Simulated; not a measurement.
# How long does r²SCAN take for CdSn3N?

The system is a crystal of composition CdSn3N. A relaxation of cell and atoms at the r²SCAN level (5 atoms, 6×6×6 k mesh) took 88 s, on 1 thread of an Arm Neoverse V1. Every run below took under five minutes.

Starting cell: 5 atoms, space group Pm-3m, edges of 3.985 Å, angles of 90°, 12.65 Å³ per atom. Relaxation of cell and atoms, run with an electronic-structure code. Settings: plane waves to 500 eV with PAW; a 6×6×6 k mesh; no spin polarisation. r²SCAN took 88 s on 1 thread of an Arm Neoverse V1. Result: relaxed volume 21.91 Å³/atom, no gap.

Starting cell: 5 atoms, space group Pm-3m, edges of 3.947 Å, angles of 90°, 12.30 Å³ per atom. Relaxation of cell and atoms, run with an electronic-structure code. Settings: plane waves to 420 eV with PAW; a 6×6×6 k mesh; no spin polarisation. PBEsol took 40 s on 1 thread of an Arm Neoverse V2. Result: relaxed volume 21.40 Å³/atom, no gap.

The r²SCAN run was launched with `dft run input.yaml --threads 1 --pin off --max-ram 2560MiB --backend cpu --events-out ev --progress --plain --runs-dir out`.

Times are wall-clock times, each measured once on a shared host, where other jobs can slow it. The times of the program are those of a development build of December 2026. Results belong to these settings; their convergence is not shown here.
